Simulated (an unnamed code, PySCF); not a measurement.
# What r²SCAN and CCSD(T) cost for C5H5ClN2

C5H5ClN2 (SMILES Cc1cc(Cl)ncn1) has 13 atoms, and is taken here as neutral and with spin multiplicity 1. A run at the CCSD(T)/def2-SVP level (141 basis functions) needed 77 s in the unnamed code, on 2 threads of an Intel Xeon at 2.5 GHz (Skylake/Cascade Lake).

Neighbour distances: C–Cl 1.75 Å, C–N 1.32 to 1.34 Å, C–C 1.40 to 1.50 Å, C–H 1.09 to 1.10 Å. Single points, run with the unnamed code. Each one ran with 2 threads of an Intel Xeon at 2.5 GHz (Skylake/Cascade Lake).
- MP2 (def2-TZVPP, 329 functions; 12 frozen orbitals): 36 s; energy −762.14325 hartree, correlation energy −1.37112 hartree
- CCSD(T) (def2-SVP, 141 functions; 12 frozen orbitals): 77 s; energy −761.47223 hartree, correlation energy −1.19710 hartree

No ratio is drawn from the two times, since the runs differ in settings.

Another geometry was used too. Neighbour distances: C–Cl 1.72 Å, C–N 1.32 to 1.33 Å, C–C 1.39 to 1.49 Å, C–H 1.08 to 1.09 Å. Single point, computed with PySCF 2.14.0 (with in-house routines). Settings: def2-SVP (141 functions); density fitting; continuum solvent, dichloromethane. B3LYP result: energy −762.89647 hartree, HOMO–LUMO gap 6.14 eV, dipole 3.19 D.

Neighbour distances: C–Cl 1.72 Å, C–N 1.32 to 1.33 Å, C–C 1.39 to 1.49 Å, C–H 1.08 to 1.09 Å. Single point, computed with the unnamed code. Settings: def2-SVP (141 functions); no search from other starts. r²SCAN-D4 took 6.6 s on 2 threads of an Intel Xeon at 2.5 GHz (Skylake/Cascade Lake). Result: energy −762.67994 hartree, HOMO–LUMO gap 4.40 eV.

The CCSD(T)/def2-SVP run was launched with `dft run input.yaml --threads 2 --pin off --max-ram 5220MiB --events-out events.jsonl --progress --plain --runs-dir runs`.

Times are wall-clock times, each measured once on a host shared with other jobs, which makes it rough. The unnamed code was a development build of December 2026, and later builds may differ in speed. Unless noted, its times include a search for a lower state from other starts. The results hold for the settings shown, and need not be converged.
